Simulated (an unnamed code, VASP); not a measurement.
What r²SCAN cost for Al2O3

The system is a crystal of composition Al2O3. A relaxation of cell and atoms at the r²SCAN+rVV10 level (10 atoms, 8×8×8 k mesh) took 1.9 min in the unnamed code, on 4 threads of an Arm Neoverse V1.

Starting cell: 10 atoms, space group Fdd2, edges of 6.923, 4.711 and 8.148 Å, angles of 58°, 35.3° and 86.7°, 8.37 Å³ per atom. Relaxation of cell and atoms, run with the unnamed code. Further output: fields on a grid. Settings: plane waves to 500 eV with PAW; an 8×8×8 k mesh; no spin polarisation. r²SCAN+rVV10 took 1.9 min on 4 threads of an Arm Neoverse V1. Result: relaxed volume 8.28 Å³/atom, gap 5.63 eV.

The cell is the same as at the start above. Single point with forces, stress and fields on a grid, run with VASP 6.6.1. Settings: plane waves to 600 eV with PAW (Al, O); an 8×8×8 k mesh; no spin polarisation. PBEsol result: gap 4.53 eV, pressure −0.2 GPa, largest force 0.033 eV/Å.

The r²SCAN+rVV10 run was launched with:
    dft run input.yaml --threads 4 --pin off --max-ram 4608MiB --backend cpu --events-out ev --progress --plain --runs-dir out

Times are wall-clock times, each measured once on a host shared with other jobs, which makes it rough. The times of the unnamed code are those of a development build of December 2026. Gaps are read on the k mesh, which can miss the band edges. The results hold for the settings shown, and need not be converged.
